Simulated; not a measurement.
What HF and r²SCAN cost for CH7MgNSi

CH7MgNSi has 11 atoms, and is taken here as neutral and with spin multiplicity 1. A run at the r²SCAN-D4/def2-SVP level (99 basis functions) took 2.0 s, on 2 threads of an Arm Neoverse V1. Every run below took under ten seconds.

Neighbour distances include: Mg–Si 2.77 Å, Si–N 1.69 Å, Mg–N 1.93 Å, C–N 1.44 Å. Single points, computed with an electronic-structure code. Hardware for each run: 2 threads of an Arm Neoverse V1.

Method     Basis                    Energy (hartree)  Wall time  Notes
r²SCAN-D4  def2-SVP (99 functions)  −586.28868        2.0 s      no search from other starts
HF         STO-3G (35 functions)    −577.92409        0.14 s

No cost ratio is given, since the runs differ in settings.

The r²SCAN-D4/def2-SVP run was launched with:
    dft run input.yaml --threads 2 --pin off --max-ram 4350MiB --events-out events.jsonl --progress --plain --runs-dir runs

Times are wall-clock times, each measured once on a shared host, where other jobs can slow it. The program was a development build of December 2026, and later builds may differ in speed. Unless noted, its times include a search for a lower state from other starts. Results belong to these settings; their convergence is not shown here.
